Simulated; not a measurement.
# MgZn at 2 levels of theory: results, times and hardware

The system is a crystal of composition MgZn. A run at the r²SCAN level (4 atoms, 18×18×6 k mesh) needed 75 s, on 1 thread of an Arm Neoverse V2. Every run below took under five minutes.

Cell: 4 atoms, space group P-3m1, edges of 3.080, 3.080 and 9.160 Å, angles of 90°, 90° and 120°, 18.81 Å³ per atom. Single point with forces, stress and fields on a grid, run with an electronic-structure code. Settings: plane waves to 420 eV with PAW; a 10×10×3 k mesh; no spin polarisation. PBE took 3.3 s on 2 threads of an Arm Neoverse V1. Result: no gap, pressure 0.3 GPa, largest force 0.078 eV/Å.

Another cell: 4 atoms, space group P-3m1, edges of 3.170, 3.170 and 9.427 Å, angles of 90°, 90° and 120°, 20.50 Å³ per atom. Single point with forces, stress and populations, computed with an electronic-structure code. Settings: plane waves to 500 eV with PAW; an 18×18×6 k mesh; no spin polarisation. r²SCAN took 75 s on 1 thread of an Arm Neoverse V2. Result: no gap, pressure −5.0 GPa, largest force 0.192 eV/Å.

The r²SCAN run was launched with `dft run input.yaml --threads 1 --pin off --max-ram 1331MiB --backend cpu --events-out ev --progress --plain --runs-dir out`.

Each time is the wall time of a single run on a host shared with other jobs, which makes it rough. The program was a development build of December 2026, and later builds may differ in speed. Results belong to these settings; their convergence is not shown here.
